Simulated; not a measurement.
# AlSi2H5O at 11 levels of theory: results, times and hardware

AlSi2H5O has 9 atoms, and is taken here as neutral and with spin multiplicity 1. A run at the CCSD(T)/def2-TZVPP level (227 basis functions) finished in 93 s, on 2 threads of an Arm Neoverse V1.

Neighbour distances include: Si–Si 2.36 Å, Al–Si 2.44 to 2.74 Å, Si–O 1.67 Å, Al–O 1.73 Å. Single points, computed with an electronic-structure code. Hardware for each run: 2 threads of an Arm Neoverse V1.

| Method | Basis | Energy (hartree) | Correlation energy (hartree) | HOMO–LUMO gap (eV) | Dipole (D) | Wall time | Notes |
| --- | --- | --- | --- | --- | --- | --- | --- |
| LDA | def2-TZVPP (227 functions) | −895.83259 | – | 3.34 | – | 2.0 s |  |
| BLYP-D4 | def2-TZVPP (227 functions) | −899.76759 | – | 3.44 | – | 3.4 s |  |
| B97M-V | def2-TZVPP (227 functions) | −899.54932 | – | 3.75 | – | 15 s |  |
| r²SCAN-D4 | def2-TZVPP (227 functions) | −899.65745 | – | 3.84 | 1.07 | 8.0 s | also forces |
| CAM-B3LYP-D4 | def2-TZVPP (227 functions) | −899.76896 | – | 7.36 | – | 5.5 s |  |
| HSE06-D4 | def2-TZVPP (227 functions) | −899.31404 | – | 4.40 | – | 6.0 s |  |
| PBE0-D4 | def2-TZVPP (227 functions) | −899.33739 | – | 5.16 | – | 5.0 s |  |
| B2PLYP | def2-TZVPP (227 functions) | −899.36246 | – | – | – | 8.5 s | 16 frozen orbitals |
| MP2 | def2-QZVPP (417 functions) | −898.31300 | −0.59536 | – | – | 28 s | 16 frozen orbitals |
| RPA@PBE | def2-TZVPP (227 functions) | −898.60898 | −0.98286 | – | – | 7.0 s | 16 frozen orbitals |
| CCSD(T) | def2-TZVPP (227 functions) | −898.31055 | −0.62161 | – | – | 93 s | 16 frozen orbitals |

At the same numerical settings on the same kind of machine, B2PLYP/def2-TZVPP took about 4.3 times as long as LDA/def2-TZVPP, RPA@PBE/def2-TZVPP about 3.6 times and CCSD(T)/def2-TZVPP about 47 times. No ratio to LDA/def2-TZVPP is drawn for r²SCAN-D4/def2-TZVPP or MP2/def2-QZVPP, since the runs differ in settings.

The CCSD(T)/def2-TZVPP run was launched with `dft run in.yaml --threads 2 --pin off --events-out ev --progress --plain --max-ram 4352MiB`.

Each time is the wall time of a single run on a host shared with other jobs, which makes it rough. The times of the program are those of a development build of December 2026. Unless noted, its times include a search for a lower state from other starts. The results hold for the settings shown, and need not be converged.
